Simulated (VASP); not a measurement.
# The cost of calculations on GdAl

The system is a crystal of composition GdAl. A run at the HSE06 level (2 atoms, 4×4×4 k mesh) took 29 min in VASP, with 1 MPI rank on an AMD EPYC 9R14 (Zen 4).

Cell: 2 atoms, space group Pm-3m, edges of 3.628 Å, angles of 90°, 23.88 Å³ per atom. Single points with populations, run with VASP 6.6.1. Settings: plane waves to 520 eV with PAW (Al, Gd); spin-polarised.
- PBE (7×7×7 mesh; also fields on a grid): 47 s with 1 MPI rank on an Intel Xeon 6975P-C (Granite Rapids); no gap, pressure 0.3 GPa, net moment 7.12 μB
- r²SCAN (9×9×9 mesh; also fields on a grid): 3.5 min with 1 MPI rank on an AMD EPYC 9R45 (Zen 5); no gap, pressure 0.0 GPa, net moment 7.15 μB
- HSE06 (4×4×4 mesh): 29 min with 1 MPI rank on an AMD EPYC 9R14 (Zen 4); no gap, pressure 1.0 GPa, net moment 7.16 μB

No ratio to PBE is drawn for r²SCAN or HSE06, since the runs differ in hardware and settings. The times of r²SCAN and HSE06 include a first step with PBE, which took 69 s and 32 s.

Each step of the HSE06 run was launched with `mpirun -np 1 vasp_std > vasp.out`.

Each time is the wall time of a single run on a shared host, where other jobs can slow it. Results belong to these settings; their convergence is not shown here.
